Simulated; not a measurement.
# BaMg: results and run times by method

The system is a crystal of composition BaMg. A run at the r²SCAN level (2 atoms, 8×8×8 k mesh) finished in 4.1 s, on 2 threads of an Arm Neoverse V2. Every run below took under ten seconds.

Cell: 2 atoms, space group Pm-3m, edges of 4.359 Å, angles of 90°, 41.43 Å³ per atom. Single points with forces, stress and populations, run with an electronic-structure code. Settings: an 8×8×8 k mesh; no spin polarisation. Each one ran with 2 threads of an Arm Neoverse V2.

| Method | Basis | Gap (eV) | Pressure (GPa) | Wall time | Notes |
| --- | --- | --- | --- | --- | --- |
| LDA | PAW, 420 eV | none | −1.6 | 1.7 s |  |
| PBEsol | PAW, 420 eV | none | −0.9 | 1.7 s |  |
| r²SCAN | PAW, 500 eV | none | 0.2 | 4.1 s | also fields on a grid |

No ratio to LDA is drawn for r²SCAN, since the runs differ in settings.

The r²SCAN run was launched with `dft run input.yaml --threads 2 --pin off --max-ram 2662MiB --backend cpu --events-out ev --progress --plain --runs-dir out`.

Times are wall-clock times, each measured once on a host shared with other jobs, which makes it rough. The program was a development build of December 2026, and later builds may differ in speed. The results hold for the settings shown, and need not be converged.
